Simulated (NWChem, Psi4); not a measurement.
# The cost of calculations on InH2OCl

InH2OCl has 5 atoms, and is taken here with a charge of +1 and with spin multiplicity 2. A run at the MP2/def2-SVPD level (98 basis functions) finished in 12 s in Psi4, on 1 thread of an Intel Xeon Platinum 8259CL (Cascade Lake).

Neighbour distances: In–Cl 2.33 Å, In–O 1.97 Å, In–H 1.69 Å, O–H 0.96 Å. Single points, run with Psi4 1.11. Settings: def2-SVPD (98 functions); unrestricted; core potential. Each one ran with 1 thread of an Intel Xeon Platinum 8259CL (Cascade Lake).

| Method | Energy (hartree) | Correlation energy (hartree) | Wall time | Notes |
| --- | --- | --- | --- | --- |
| HF | −724.21522 | – | 7.8 s |  |
| MP2 | −724.62767 | −0.41245 | 12 s | 10 frozen orbitals |

The geometry is the same as above. Single point, computed with NWChem 7.3.0. Settings: def2-TZVP (130 functions); unrestricted; core potential. B3LYP result: energy −726.55726 hartree.

The MP2/def2-SVPD run was launched with `python clh2ino_ase.py`.

Times are wall-clock times, each measured once on a shared host, where other jobs can slow it. The results hold for the settings shown, and need not be converged.
